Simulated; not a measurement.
What revPBE0 and B2PLYP cost for C5H4F6

C5H4F6 has 15 atoms, and is taken here with a charge of +1 and with spin multiplicity 2. A run at the B2PLYP/ANO-RCC-VTZP level (386 basis functions) needed 10 s, on one NVIDIA H100 GPU and 4 threads of an AMD EPYC 7R13 (Zen 3).

Neighbour distances: C–F 1.35 to 1.37 Å, C–C 1.52 to 1.54 Å, C–H 1.09 to 1.10 Å. Single point, run with an electronic-structure code. Settings: ANO-RCC-VTZP (386 functions); unrestricted; no search from other starts. B2PLYP (11 frozen orbitals) took 10 s on one NVIDIA H100 GPU and 4 threads of an AMD EPYC 7R13 (Zen 3). Result: energy −792.03073 hartree.

Another geometry was used too. Neighbour distances: C–F 1.00 to 1.51 Å, C–C 1.26 to 1.87 Å, C–H 1.01 to 1.30 Å. The geometry need not be a minimum. Single point with forces, run with an electronic-structure code. Settings: def2-TZVP (365 functions); unrestricted. revPBE0-D3(BJ)-ATM took 6.5 s on one NVIDIA H100 GPU and 4 threads of an AMD EPYC 7R13 (Zen 3). Result: energy −791.15727 hartree.

The B2PLYP/ANO-RCC-VTZP run was launched with:
    dft run in.yaml --threads 4 --pin off --events-out ev --progress --plain --max-ram 63488MiB --backend cuda --devices 0, --max-vram 37GiB

Each time is the wall time of a single run on a host shared with other jobs, which makes it rough. Other jobs may have used the GPU too. The program was a development build of December 2026, and later builds may differ in speed. Unless noted, its times include a search for a lower state from other starts. Results belong to these settings; their convergence is not shown here.
